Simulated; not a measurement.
# How long does CCSD(T) take for C8H14O3Ti?

C8H14O3Ti has 26 atoms, and is taken here as neutral and with spin multiplicity 1. A run at the CCSD(T)/def2-TZVPP level (601 basis functions) finished in 1.8 min, on one NVIDIA H100 GPU and 11 threads of an AMD EPYC 7R13 (Zen 3). Every run below took under five minutes.

Neighbour distances include: Ti–O 1.80 to 1.83 Å, Ti–C 2.38 to 2.85 Å, C–O 1.38 to 1.40 Å, C–C 1.41 Å. Single points, run with an electronic-structure code. Hardware for each run: one NVIDIA H100 GPU and 11 threads of an AMD EPYC 7R13 (Zen 3).

| Method | Basis | Energy (hartree) | Correlation energy (hartree) | HOMO–LUMO gap (eV) | Dipole (D) | Wall time | Notes |
| --- | --- | --- | --- | --- | --- | --- | --- |
| LDA | def2-TZVPP (601 functions) | −1382.25866 | – | 3.80 | – | 3.7 s |  |
| BLYP-D4 | def2-TZVPP (601 functions) | −1388.67980 | – | 3.80 | – | 4.6 s |  |
| B97M-V | def2-TZVPP (601 functions) | −1388.52890 | – | 4.23 | – | 5.5 s |  |
| r²SCAN-D4 | def2-TZVPP (601 functions) | −1388.48073 | – | 4.19 | 0.90 | 3.9 s | also forces |
| CAM-B3LYP-D4 | def2-TZVPP (601 functions) | −1388.57689 | – | 8.40 | – | 6.0 s |  |
| HSE06-D4 | def2-TZVPP (601 functions) | −1387.93874 | – | 5.31 | – | 7.0 s |  |
| PBE0-D4 | def2-TZVPP (601 functions) | −1387.97711 | – | 6.08 | – | 5.5 s |  |
| B2PLYP | def2-TZVPP (601 functions) | −1388.19197 | – | – | – | 6.5 s | 16 frozen orbitals |
| MP2 | def2-QZVPP (1140 functions) | −1387.14144 | −2.68966 | – | – | 9.0 s | 16 frozen orbitals |
| RPA@PBE | def2-TZVPP (601 functions) | −1388.18188 | −3.95476 | – | – | 11 s | 16 frozen orbitals |
| CCSD(T) | def2-TZVPP (601 functions) | −1387.09055 | −2.67744 | – | – | 1.8 min | 16 frozen orbitals |

No ratio to LDA/def2-TZVPP is drawn for the higher levels, because of different settings or a GPU on a shared host.

The CCSD(T)/def2-TZVPP run was launched with `dft run in.yaml --threads 11 --pin off --events-out ev --progress --plain --max-ram 174080MiB --backend cuda --devices 0, --max-vram 75GiB`.

Times are wall-clock times, each measured once on a host shared with other jobs, which makes it rough. The program was a development build of December 2026, and later builds may differ in speed. Unless noted, its times include a search for a lower state from other starts. The results hold for the settings shown, and need not be converged.
